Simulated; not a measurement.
# How long does CCSD(T) take for CH6ClSi?

CH6ClSi has 9 atoms, and is taken here with a charge of −1 and with spin multiplicity 1. A run at the CCSD(T)/def2-TZVPPD level (238 basis functions) needed 65 s, on 4 threads of an Arm Neoverse V1. Every run below took under five minutes.

Neighbour distances: Si–Cl 2.48 Å, Si–C 1.93 Å, Si–H 1.49 Å, C–H 1.10 Å. Single points, computed with an electronic-structure code. Settings: def2-TZVPPD (238 functions). Each one ran with 4 threads of an Arm Neoverse V1.

| Method | Energy (hartree) | Correlation energy (hartree) | HOMO–LUMO gap (eV) | Wall time | Notes |
| --- | --- | --- | --- | --- | --- |
| PBE-D4 | −791.11559 | – | – | 1.8 s |  |
| r²SCAN-D4 | −791.43162 | – | – | 3.8 s |  |
| B3LYP-D4 | −791.57523 | – | – | 2.4 s |  |
| PBE0-D4 | −791.19251 | – | 5.69 | 2.5 s |  |
| ωB97M-V | −791.43312 | – | – | 8.0 s |  |
| CCSD(T) | −790.49033 | −0.61472 | – | 65 s | 11 frozen orbitals |

With matching settings and hardware, r²SCAN-D4 took about 2.2 times as long as PBE-D4, ωB97M-V about 4.6 times and CCSD(T) about 37 times.

The CCSD(T) run was launched with `dft run in.yaml --threads 4 --pin off --events-out ev --progress --plain --max-ram 9574MiB`.

Each time is the wall time of a single run on a host shared with other jobs, which makes it rough. The program was a development build of December 2026, and later builds may differ in speed. Unless noted, its times include a search for a lower state from other starts. Results belong to these settings; their convergence is not shown here.
